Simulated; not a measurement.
# The cost of calculations on Ti6Mo

The system is a crystal of composition Ti6Mo. A run at the r²SCAN level (7 atoms, 8×8×8 k mesh) took 29 s, on 1 thread of an Intel Xeon 6975P-C (Granite Rapids).

Starting cell: 7 atoms, space group I4/mmm, edges of 5.516 Å, angles of 117.3°, 117.3° and 94.8°, 17.59 Å³ per atom. Relaxation of cell and atoms, run with an electronic-structure code. Settings: plane waves to 420 eV with PAW; a 4×4×4 k mesh; no spin polarisation. PBE took 33 s on 1 thread of an Intel Xeon 6975P-C (Granite Rapids). Result: relaxed volume 22.29 Å³/atom, no gap.

Another cell: 7 atoms, space group I4/mmm, edges of 5.493 Å, angles of 107°, 107° and 114.5°, 18.12 Å³ per atom. Single point with forces and stress, computed with an electronic-structure code. Settings: plane waves to 500 eV with PAW; an 8×8×8 k mesh; no spin polarisation. r²SCAN took 29 s on 1 thread of an Intel Xeon 6975P-C (Granite Rapids). Result: no gap, pressure −0.8 GPa.

The r²SCAN run was launched with `dft run input.yaml --threads 1 --pin off --max-ram 2560MiB --backend cpu --events-out ev --progress --plain --runs-dir out`.

Times are wall-clock times, each measured once on a shared host, where other jobs can slow it. The program was a development build of December 2026, and later builds may differ in speed. Results belong to these settings; their convergence is not shown here.
